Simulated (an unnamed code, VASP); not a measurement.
Timings for Ca8F17: PBE, HSE06 and more

The system is a supercell of composition Ca8F17 with a charge of −1 per cell. A run at the HSE06 level (25 atoms, 1×1×1 shifted k mesh) needed 11 s in the unnamed code, on 8 threads of an Intel Xeon Platinum 8488C (Sapphire Rapids).

Cell: 25 atoms, edges of 7.795 Å, angles of 60°, 13.40 Å³ per atom. Single points with forces, computed with the unnamed code. Settings: no spin polarisation. Each run used 8 threads of an Intel Xeon Platinum 8488C (Sapphire Rapids).

Method  Basis                         k mesh         Gap (eV)  Largest force (eV/Å)  Wall time
LDA     PAW (an earlier set), 420 eV  1×1×1 shifted  6.27      0.056                 1.4 s
PBE     PAW (an earlier set), 420 eV  2×2×2 shifted  6.57      0.025                 3.4 s
r²SCAN  PAW (an earlier set), 500 eV  1×1×1 shifted  7.17      0.036                 2.3 s
HSE06   PAW (an earlier set), 420 eV  1×1×1 shifted  8.60      0.027                 11 s

At the same numerical settings on the same kind of machine, HSE06 took about 8.1 times as long as LDA. No ratio to LDA is drawn for r²SCAN, since the runs differ in settings. The gap is 2.33 eV wider with HSE06 than with LDA.

Cell: 25 atoms, edges of 7.795 Å, angles of 60°, 13.40 Å³ per atom. Its atoms' positions may differ from those above. Single point with forces and stress, computed with VASP 6.6.1. Settings: plane waves to 520 eV with PAW (Ca_sv, F); a 1×1×1 k mesh; no spin polarisation; PBE0 (PRECFOCK = Fast) on one NVIDIA H100 GPU and 1 MPI rank on an AMD EPYC 7R13 (Zen 3). Result: largest force 0.020 eV/Å.

The HSE06 run was launched with:
    dft run input.yaml --threads 8 --pin off --max-ram 18841MiB --backend cpu --events-out ev --progress --plain --runs-dir out

Times are wall-clock times, each measured once on a host shared with other jobs, which makes it rough. The unnamed code was a development build of December 2026, and later builds may differ in speed. Gaps lie between the cell's highest filled and lowest empty level on the k mesh. The 1×1×1 mesh is coarse, and a denser one would cost more. Results belong to these settings; their convergence is not shown here.
